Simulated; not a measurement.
# The cost of calculations on C5H5FN2O

C5H5FN2O (SMILES OC=C1C=NC(CF)=N1) has 14 atoms, and is taken here as neutral and with spin multiplicity 1. A run at the CCSD(T)/def2-SVP level (151 basis functions) took 2.7 min, on 2 threads of an Intel Xeon at 2.5 GHz (Skylake/Cascade Lake). Every run below took under five minutes.

Neighbour distances include: C–F 1.38 Å, C–O 1.32 Å, C–N 1.31 to 1.40 Å, C–C 1.37 to 1.50 Å. Single points, run with an electronic-structure code. Each run used 2 threads of an Intel Xeon at 2.5 GHz (Skylake/Cascade Lake).

| Method | Basis | Energy (hartree) | Correlation energy (hartree) | Wall time | Notes |
| --- | --- | --- | --- | --- | --- |
| MP2 | def2-TZVPP (349 functions) | −477.26026 | −1.66292 | 53 s | 9 frozen orbitals |
| CCSD(T) | def2-SVP (151 functions) | −476.46331 | −1.42424 | 2.7 min | 9 frozen orbitals |

No cost ratio is given, since the runs differ in settings.

Another geometry was used too. Neighbour distances include: C–F 1.38 Å, C–O 1.31 Å, C–N 1.30 to 1.39 Å, C–C 1.36 to 1.49 Å. Single point, computed with an electronic-structure code. Settings: def2-SVP (151 functions); no search from other starts. r²SCAN-D4 took 8.1 s on 2 threads of an Intel Xeon at 2.5 GHz (Skylake/Cascade Lake). Result: energy −477.46775 hartree, HOMO–LUMO gap 3.22 eV.

The CCSD(T)/def2-SVP run was launched with `dft run input.yaml --threads 2 --pin off --max-ram 5220MiB --events-out events.jsonl --progress --plain --runs-dir runs`.

Each time is the wall time of a single run on a shared host, where other jobs can slow it. The program was a development build of December 2026, and later builds may differ in speed. Unless noted, its times include a search for a lower state from other starts. The results hold for the settings shown, and need not be converged.
